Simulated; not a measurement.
# What PBE and r²SCAN cost for FeSe

The system is a crystal of composition FeSe. A relaxation of cell and atoms at the r²SCAN level (2 atoms, 8×8×8 k mesh) finished in 35 s, on 1 thread of an Intel Xeon Platinum 8488C (Sapphire Rapids). Every run below took under five minutes.

Starting cell: 2 atoms, space group Fm-3m, edges of 3.538 Å, angles of 60°, 15.66 Å³ per atom. Relaxation of cell and atoms, computed with an electronic-structure code. Further output: populations. Settings: plane waves to 500 eV with PAW; an 8×8×8 k mesh; spin-polarised. r²SCAN took 35 s on 1 thread of an Intel Xeon Platinum 8488C (Sapphire Rapids). Result: relaxed volume 18.11 Å³/atom, no gap, net moment 3.96 μB.

Starting cell: 4 atoms, space group P6_3/mmc, edges of 3.663, 3.663 and 5.883 Å, angles of 90°, 90° and 120°, 17.09 Å³ per atom. Relaxation of cell and atoms, run with an electronic-structure code. Further output: populations. Settings: plane waves to 420 eV with PAW; a 12×12×6 k mesh; spin-polarised. PBE took 3.5 min on 2 threads of an Intel Xeon Platinum 8175M (Skylake). Result: relaxed volume 15.93 Å³/atom, no gap, net moment 4.65 μB.

The r²SCAN run was launched with `dft run input.yaml --threads 1 --pin off --max-ram 2560MiB --backend cpu --events-out ev --progress --plain --runs-dir out`.

Each time is the wall time of a single run on a host shared with other jobs, which makes it rough. The program was a development build of December 2026, and later builds may differ in speed. With spin, its times can include a search for a lower state. Some runs may not have reached the lowest state. The results hold for the settings shown, and need not be converged.
